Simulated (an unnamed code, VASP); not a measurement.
How long does HSE06 take for Zn5Si22S5?

The system is an interface cell of composition Zn5Si22S5. A run at the HSE06 level (32 atoms, 4×3×1 k mesh) took 25 s in the unnamed code, on one NVIDIA GB300 GPU and 8 threads of an Arm Neoverse V2.

Cell: 32 atoms, edges of 3.787, 5.356 and 30.806 Å, angles of 90°. Single point with forces, populations and analysis of states, run with the unnamed code. Settings: plane waves to 420 eV with PAW; a 4×3×1 k mesh; no spin polarisation. HSE06 took 25 s on one NVIDIA GB300 GPU and 8 threads of an Arm Neoverse V2. Result: gap 1.25 eV, largest force 0.267 eV/Å.

The cell is the same as above. Single point with forces, stress and fields on a grid, computed with VASP 6.6.1. Settings: plane waves to 400 eV with PAW (S, Si, Zn); a 6×4×1 k mesh; no spin polarisation. PBEsol result: gap 0.52 eV, largest force 0.017 eV/Å.

The HSE06 run was launched with:
    dft run in.yaml --threads 8 --pin off --max-ram 76000MiB --runs-dir r --events-out ev --progress --plain --backend cuda --devices 0,

Times are wall-clock times, each measured once on a host shared with other jobs, which makes it rough. Other jobs may have used the GPU too. The unnamed code was a development build of December 2026, and later builds may differ in speed. Gaps lie between the cell's highest filled and lowest empty level on the k mesh. Results belong to these settings; their convergence is not shown here.
